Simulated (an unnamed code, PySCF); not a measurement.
How long does CCSD(T) take for C2H5FZn?

C2H5FZn (SMILES C[CH2][Zn][F]) has 9 atoms, and is taken here as neutral and with spin multiplicity 1. A run at the CCSD(T)/def2-TZVPP level (227 basis functions) needed 2.0 min in the unnamed code, on 4 threads of an Arm Neoverse V1.

Neighbour distances: Zn–F 1.76 Å, Zn–C 1.93 Å, C–C 1.53 Å, C–H 1.09 Å. Single points, computed with the unnamed code. Each one ran with 4 threads of an Arm Neoverse V1.

Method     Basis                       Energy (hartree)  Correlation energy (hartree)  HOMO–LUMO gap (eV)  Dipole (D)  Wall time  Notes
LDA        def2-TZVPP (227 functions)  −1954.28088       –                             5.61                –           1.1 s
BLYP-D4    def2-TZVPP (227 functions)  −1958.61194       –                             5.53                –           1.8 s
B97M-V     def2-TZVPP (227 functions)  −1958.17490       –                             5.85                –           8.5 s
r²SCAN-D4  def2-TZVPP (227 functions)  −1958.46255       –                             6.15                3.01        4.5 s      also forces
BHLYP-D4   def2-TZVPP (227 functions)  −1958.43939       –                             9.28                –           2.7 s
HSE06-D4   def2-TZVPP (227 functions)  −1958.11467       –                             6.80                –           2.9 s
PBE0-D4    def2-TZVPP (227 functions)  −1958.12573       –                             7.57                –           2.8 s
B2PLYP     def2-TZVPP (227 functions)  −1958.15820       –                             –                   –           4.4 s      12 frozen orbitals
MP2        def2-QZVPP (421 functions)  −1957.24068       −1.20500                      –                   –           16 s       12 frozen orbitals
RPA@PBE    def2-TZVPP (227 functions)  −1957.53161       −1.62007                      –                   –           4.0 s      12 frozen orbitals
CCSD(T)    def2-TZVPP (227 functions)  −1957.11698       −1.13269                      –                   –           2.0 min    12 frozen orbitals

On like hardware and at like settings, B2PLYP/def2-TZVPP took about 4.0 times as long as LDA/def2-TZVPP, RPA@PBE/def2-TZVPP about 3.6 times and CCSD(T)/def2-TZVPP about 110 times. No ratio to LDA/def2-TZVPP is drawn for r²SCAN-D4/def2-TZVPP or MP2/def2-QZVPP, since the runs differ in settings.

Neighbour distances: Zn–F 1.76 Å, Zn–C 1.93 Å, C–C 1.53 Å, C–H 1.09 Å. Single points, computed with PySCF 2.14.0.

Method      Basis                         Energy (hartree)  Correlation energy (hartree)  HOMO–LUMO gap (eV)  Dipole (D)  Notes
r²SCAN      6-31G* (86 functions)         −1958.04129       –                             6.18                2.49        also forces
B3LYP       6-31G* (86 functions)         −1958.20754       –                             7.13                2.56        also forces
MP2         6-31G** (101 functions)       −1956.38553       −0.78044                      –                   –           8 frozen orbitals; also forces
G₀W₀@B3LYP  ANO-RCC-VDZP (101 functions)  –                 –                             11.54               –           sfX2C

The GW gap is that between quasiparticle levels.

The CCSD(T)/def2-TZVPP run was launched with:
    dft run in.yaml --threads 4 --pin off --events-out ev --progress --plain --max-ram 10444MiB

Each time is the wall time of a single run on a host shared with other jobs, which makes it rough. The unnamed code was a development build of December 2026, and later builds may differ in speed. Unless noted, its times include a search for a lower state from other starts. The results hold for the settings shown, and need not be converged.
